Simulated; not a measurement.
# Timings for CaZrGeO5: PBE and r²SCAN

The system is a periodic cell of composition CaZrGeO5. A run at the r²SCAN level (16 atoms, 5×4×4 k mesh) needed 77 s, on 1 thread of an Intel Xeon Platinum 8488C (Sapphire Rapids).

Cell: 16 atoms, space group P-1, edges of 5.672, 5.819 and 7.545 Å, angles of 104.1°, 102° and 107.2°, 13.74 Å³ per atom. Single points with forces, stress, populations and field gradients, computed with an electronic-structure code. Settings: a 5×4×4 k mesh; no spin polarisation. Each run used 1 thread of an Intel Xeon Platinum 8488C (Sapphire Rapids).

| Method | Basis | Gap (eV) | Pressure (GPa) | Largest force (eV/Å) | Wall time | Notes |
| --- | --- | --- | --- | --- | --- | --- |
| PBE | PAW, 420 eV | 3.74 | −1.0 | 0.304 | 35 s |  |
| r²SCAN | PAW, 500 eV | 4.33 | −5.3 | 0.389 | 77 s | also fields on a grid |

No cost ratio is given, since the runs differ in settings.

The r²SCAN run was launched with `dft run input.yaml --threads 1 --pin off --max-ram 2560MiB --backend cpu --events-out ev --progress --plain --runs-dir out`.

Each time is the wall time of a single run on a host shared with other jobs, which makes it rough. The times of the program are those of a development build of December 2026. Gaps are read on the k mesh, which can miss the band edges. Results belong to these settings; their convergence is not shown here.
